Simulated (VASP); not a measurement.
# The cost of calculations on LiTa

The system is a crystal of composition LiTa. A run at the r²SCAN level (2 atoms, 20×20×20 k mesh) took 18 min in VASP, with 1 MPI rank on an AMD EPYC (Zen 5).

Cell: 2 atoms, space group Fm-3m, edges of 3.539 Å, angles of 60°, 15.68 Å³ per atom. Single points, computed with VASP 6.6.1. Settings: a 20×20×20 k mesh; no spin polarisation. Each run used 1 MPI rank on an AMD EPYC (Zen 5).
- PBE (plane waves to 750 eV with PAW (Li_sv, Ta_pv)): 90 s; no gap, pressure −0.1 GPa
- r²SCAN (plane waves to 830 eV with PAW (Li_sv, Ta_pv); also fields on a grid): 18 min; no gap, pressure −0.8 GPa

No ratio is drawn from the two times, since the runs differ in settings. The time of r²SCAN includes a first step with PBE, which took 2.2 min.

Each step of the r²SCAN run was launched with `mpirun -np 1 vasp_std > vasp.out`.

Times are wall-clock times, each measured once on a shared host, where other jobs can slow it. Results belong to these settings; their convergence is not shown here.
